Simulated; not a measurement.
Ta2O2 at 10 levels of theory: results, times and hardware

Ta2O2 has 4 atoms, and is taken here with a charge of +1 and with spin multiplicity 2. A run at the CCSD(T)/def2-TZVP level (142 basis functions) took 2.2 min, on 4 threads of an AMD EPYC 7B13 (Zen 3), building on an earlier run. Every run below took under five minutes.

Neighbour distances: Ta–Ta 2.38 Å, Ta–O 1.91 Å. Single points, computed with an electronic-structure code. Settings: unrestricted; core potential. Each one ran with 4 threads of an AMD EPYC 7B13 (Zen 3).

Method      Basis                      Energy (hartree)  Correlation energy (hartree)  Wall time  Notes
LDA         def2-TZVP (142 functions)  −263.06087        –                             1.1 s      no search from other starts; started from an earlier run
revPBE-D4   def2-TZVP (142 functions)  −264.41722        –                             2.0 s      no search from other starts; started from an earlier run
B97M-V      def2-TZVP (142 functions)  −264.26430        –                             7.0 s      no search from other starts; started from an earlier run
r²SCAN-D4   def2-TZVP (142 functions)  −264.30278        –                             4.8 s      no search from other starts; started from an earlier run
HSE06       def2-SVP (92 functions)    −264.00799        –                             3.4 s      scalar-relativistic
PBE0-D4     def2-TZVP (142 functions)  −264.12511        –                             3.0 s      no search from other starts; started from an earlier run
r²SCANh-D4  def2-TZVP (142 functions)  −264.24224        –                             6.0 s      no search from other starts; started from an earlier run
PBE-QIDH    def2-TZVP (142 functions)  −263.87189        –                             7.5 s      2 frozen orbitals; no search from other starts; started from an earlier run
RPA@PBE     def2-TZVP (142 functions)  −263.84638        −1.62514                      3.5 s      2 frozen orbitals; no search from other starts; started from an earlier run
CCSD(T)     def2-TZVP (142 functions)  −263.46874        −1.14120                      2.2 min    2 frozen orbitals; no search from other starts; started from an earlier run

No ratio to LDA/def2-TZVP is drawn for the higher levels, because of different settings or a start from an earlier run. ⟨S²⟩ of the unrestricted determinant reaches 1.74, against 0.75 for a pure spin state. The T1 diagnostic reaches 0.078, so coupled cluster is less dependable here than usual.

The CCSD(T)/def2-TZVP run was launched with:
    dft run in.yaml --threads 4 --pin off --events-out ev --progress --plain --max-ram 3916MiB

Each time is the wall time of a single run on a host shared with other jobs, which makes it rough. The times of the program are those of a development build of December 2026. Unless noted, its times include a search for a lower state from other starts. Results belong to these settings; their convergence is not shown here.
